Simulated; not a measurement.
# Ti16AlN14 at 3 levels of theory: results, times and hardware

The system is a supercell of composition Ti16AlN14. A run at the r²SCAN level (31 atoms, 3×3×3 k mesh) took 19 s, on 8 threads of an Intel Xeon 6975P-C (Granite Rapids). Every run below took under a minute.

Cell: 31 atoms, edges of 7.355 Å, angles of 109.5°, 9.88 Å³ per atom. Single points with forces, run with an electronic-structure code. Settings: a 3×3×3 k mesh; no spin polarisation. Each run used 8 threads of an Intel Xeon 6975P-C (Granite Rapids).
- LDA (plane waves to 420 eV with PAW (an earlier set)): 8.6 s; no gap, largest force 0.390 eV/Å
- PBEsol (plane waves to 420 eV with PAW (an earlier set)): 10 s; no gap, largest force 0.223 eV/Å
- r²SCAN (plane waves to 500 eV with PAW (an earlier set)): 19 s; no gap, largest force 0.219 eV/Å

No ratio to LDA is drawn for r²SCAN, since the runs differ in settings.

The r²SCAN run was launched with `dft run input.yaml --threads 8 --pin off --max-ram 18841MiB --backend cpu --events-out ev --progress --plain --runs-dir out`.

Times are wall-clock times, each measured once on a shared host, where other jobs can slow it. The program was a development build of December 2026, and later builds may differ in speed. The results hold for the settings shown, and need not be converged.
